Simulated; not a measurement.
# The cost of calculations on C2H6As

C2H6As (SMILES [CH2][AsH]C) has 9 atoms, and is taken here as neutral and with spin multiplicity 2. A run at the CCSD(T)/def2-TZVPP level (194 basis functions) needed 3.6 min, on 4 threads of an Arm Neoverse V1. Every run below took under five minutes.

Neighbour distances: C–As 1.90 to 1.97 Å, As–H 1.53 Å, C–H 1.08 to 1.09 Å. Single points, computed with an electronic-structure code. Settings: unrestricted. Each run used 4 threads of an Arm Neoverse V1.

| Method | Basis | Energy (hartree) | Correlation energy (hartree) | Dipole (D) | Wall time | Notes |
| --- | --- | --- | --- | --- | --- | --- |
| LDA | def2-TZVPP (194 functions) | −2311.58849 | – | – | 1.2 s |  |
| BLYP-D4 | def2-TZVPP (194 functions) | −2315.66865 | – | – | 2.3 s |  |
| B97M-V | def2-TZVPP (194 functions) | −2315.24785 | – | – | 11 s |  |
| r²SCAN-D4 | def2-TZVPP (194 functions) | −2315.60281 | – | 0.82 | 6.0 s | also forces |
| HSE06-D4 | def2-TZVPP (194 functions) | −2315.28653 | – | – | 3.5 s |  |
| PBE0-D4 | def2-TZVPP (194 functions) | −2315.29049 | – | – | 3.3 s |  |
| ωB97X-V | def2-TZVPP (194 functions) | −2315.42638 | – | – | 9.5 s |  |
| PBE-QIDH | def2-TZVPP (194 functions) | −2314.95127 | – | – | 4.8 s | 11 frozen orbitals |
| MP2 | def2-QZVPP (383 functions) | −2314.35726 | −0.90216 | – | 24 s | 11 frozen orbitals |
| RPA@PBE | def2-TZVPP (194 functions) | −2314.36922 | −1.00986 | – | 5.5 s | 11 frozen orbitals |
| CCSD(T) | def2-TZVPP (194 functions) | −2314.06631 | −0.66043 | – | 3.6 min | 11 frozen orbitals |

No ratio to LDA/def2-TZVPP is drawn for the higher levels, because of different settings or searches for a lower state.

The CCSD(T)/def2-TZVPP run was launched with `dft run in.yaml --threads 4 --pin off --events-out ev --progress --plain --max-ram 10444MiB`.

Each time is the wall time of a single run on a shared host, where other jobs can slow it. The program was a development build of December 2026, and later builds may differ in speed. Unless noted, its times include a search for a lower state from other starts. The results hold for the settings shown, and need not be converged.
